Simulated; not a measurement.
# What r²SCAN and BCCD cost for C7H12

C7H12 (SMILES CC1=CCCCC1) has 19 atoms, and is taken here as neutral and with spin multiplicity 3, which need not be its ground state. A run at the BCCD/ANO-RCC-VDZ level (87 basis functions) finished in 1.9 min, on 4 threads of an Arm Neoverse V2.

Neighbour distances: C–C 1.33 to 1.54 Å, C–H 1.09 to 1.10 Å. Single points, run with an electronic-structure code. Settings: unrestricted. Hardware for each run: 2 threads of an AMD EPYC 7R13 (Zen 3).
- r²SCAN (6-31++G**, 198 functions; density fitting): 12 s; energy −273.65130 hartree
- ωB97X-V (def2-mTZVP, 169 functions): 20 s; energy −273.79464 hartree

No ratio is drawn from the two times, since the runs differ in settings.

Another geometry was used too. Neighbour distances: C–C 1.33 to 1.52 Å, C–H 1.09 to 1.10 Å. Single point with forces, computed with an electronic-structure code. Settings: ANO-RCC-VDZ (87 functions); unrestricted; density fitting; scalar-relativistic. BCCD (7 frozen orbitals) took 1.9 min on 4 threads of an Arm Neoverse V2. Result: energy −272.62979 hartree, correlation energy −0.66417 hartree.

The BCCD/ANO-RCC-VDZ run was launched with `dft run in.yaml --threads 4 --pin off --max-ram 12180MiB --events-out events.jsonl --progress --plain --runs-dir runs`.

Times are wall-clock times, each measured once on a host shared with other jobs, which makes it rough. The times of the program are those of a development build of December 2026. Unless noted, its times include a search for a lower state from other starts. Results belong to these settings; their convergence is not shown here.
